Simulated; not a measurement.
# The cost of calculations on Hg5H18Se5

Hg5H18Se5 has 28 atoms, and is taken here with a charge of −1 and with spin multiplicity 2. A run at the PBE0-D4/def2-TZVP level (563 basis functions) needed 9.0 s, on one NVIDIA H100 GPU and 2 threads of an AMD EPYC 7R13 (Zen 3).

Neighbour distances: Hg–Se 3.04 Å, Hg–H 1.66 to 1.98 Å, Se–H 1.47 to 1.66 Å. No bond of normal length joins its 8 pieces, which come within 2.33 Å. Single points, run with an electronic-structure code. Settings: def2-TZVP (563 functions); unrestricted; no search from other starts; density fitting; core potential. Each run used one NVIDIA H100 GPU and 2 threads of an AMD EPYC 7R13 (Zen 3).

| Method | Energy (hartree) | Wall time | Notes |
| --- | --- | --- | --- |
| PBE-D4 | −12784.36285 | 6.0 s | started from an earlier run |
| PBE0-D4 | −12784.55551 | 9.0 s |  |

No ratio is drawn from the two times, since the runs differ in settings.

The PBE0-D4 run was launched with `dft run in.yaml --threads 2 --pin off --events-out ev --progress --plain --max-ram 32768MiB --backend cuda --devices 0, --max-vram 18GiB`.

Each time is the wall time of a single run on a host shared with other jobs, which makes it rough. Other jobs may have used the GPU too. The program was a development build of December 2026, and later builds may differ in speed. Results belong to these settings; their convergence is not shown here.
